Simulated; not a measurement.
Cd2O2: results and run times by method

Cd2O2 has 4 atoms, and is taken here as neutral and with spin multiplicity 5, which need not be its ground state. A run at the RPA@PBE/def2-TZVP level (142 basis functions) needed 4.8 s, on 4 threads of an Arm Neoverse V1, building on an earlier run. Every run below took under a minute.

Neighbour distances: Cd–O 2.45 Å, O–O 1.28 Å. Single points, computed with an electronic-structure code. Settings: def2-TZVP (142 functions); unrestricted; no search from other starts; core potential; started from an earlier run. Each one ran with 4 threads of an Arm Neoverse V1.

Method      Energy (hartree)  Correlation energy (hartree)  Wall time  Notes
LDA         −484.17577        –                             1.2 s
PBE-D4      −485.69856        –                             2.4 s
B97M-V      −485.75842        –                             8.5 s
r²SCAN-D4   −485.87274        –                             5.0 s
HF          −483.32964        –                             3.3 s
PBE0-D4     −485.65331        –                             6.0 s
r²SCAN0-D4  −485.76189        –                             12 s
r²SCANh-D4  −485.82752        –                             12 s
RPA@PBE     −485.20435        −1.97138                      4.8 s      2 frozen orbitals

No ratio to PBE-D4 is drawn for the higher levels, because of a start from an earlier run.

The RPA@PBE run was launched with:
    dft run in.yaml --threads 4 --pin off --events-out ev --progress --plain --max-ram 3916MiB

Times are wall-clock times, each measured once on a shared host, where other jobs can slow it. The program was a development build of December 2026, and later builds may differ in speed. Results belong to these settings; their convergence is not shown here.
